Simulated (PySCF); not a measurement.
# Timings for C8H6F12: BP86 and B97-2

C8H6F12 (SMILES CC(F)C(F)(F)CC(F)(F)C(F)(C(F)(F)F)C(F)(F)F) has 26 atoms, and is taken here as neutral and with spin multiplicity 1. An NMR calculation at the B97-2/6-31G* level (292 basis functions) needed 2.8 min in PySCF, on 1 thread of an Arm Neoverse V1. Every run below took under five minutes.

Neighbour distances: C–F 1.33 to 1.38 Å, C–C 1.52 to 1.57 Å, C–H 1.09 to 1.10 Å. NMR calculations, computed with PySCF 2.14.0 (with in-house routines). Settings: 6-31G* (292 functions); density fitting. Each run used 1 thread of an Arm Neoverse V1.

| Method | Mean C shielding (ppm) | Mean H shielding (ppm) | HOMO–LUMO gap (eV) | Wall time | Notes |
| --- | --- | --- | --- | --- | --- |
| BP86 | 100.2 | 29.83 | 7.19 | 2.8 min |  |
| B97-2 | 106.1 | 29.97 | 9.71 | 2.8 min | also field gradients |

No cost ratio is given, since the runs differ in settings.

Times are wall-clock times, each measured once on a host shared with other jobs, which makes it rough. The results hold for the settings shown, and need not be converged.
